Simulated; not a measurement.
# How long does r²SCAN take for C2H12B2P2?

C2H12B2P2 has 18 atoms, and is taken here as neutral and with spin multiplicity 1. A run at the r²SCAN-D4/def2-SVP level (152 basis functions) finished in 2.2 s, on 4 threads of an Arm Neoverse V1.

Neighbour distances include: P–P 2.67 Å, B–P 1.95 to 1.97 Å, C–C 1.53 Å, B–C 1.62 Å. Single points, computed with an electronic-structure code. Hardware for each run: 4 threads of an Arm Neoverse V1.

| Method | Basis | Energy (hartree) | Wall time | Notes |
| --- | --- | --- | --- | --- |
| r²SCAN-D4 | def2-SVP (152 functions) | −815.39898 | 2.2 s | no search from other starts |
| HF | STO-3G (50 functions) | −804.43863 | 0.20 s |  |

No ratio is drawn from the two times, since the runs differ in settings.

The r²SCAN-D4/def2-SVP run was launched with `dft run input.yaml --threads 4 --pin off --max-ram 7830MiB --events-out events.jsonl --progress --plain --runs-dir runs`.

Times are wall-clock times, each measured once on a shared host, where other jobs can slow it. The program was a development build of December 2026, and later builds may differ in speed. Unless noted, its times include a search for a lower state from other starts. Results belong to these settings; their convergence is not shown here.
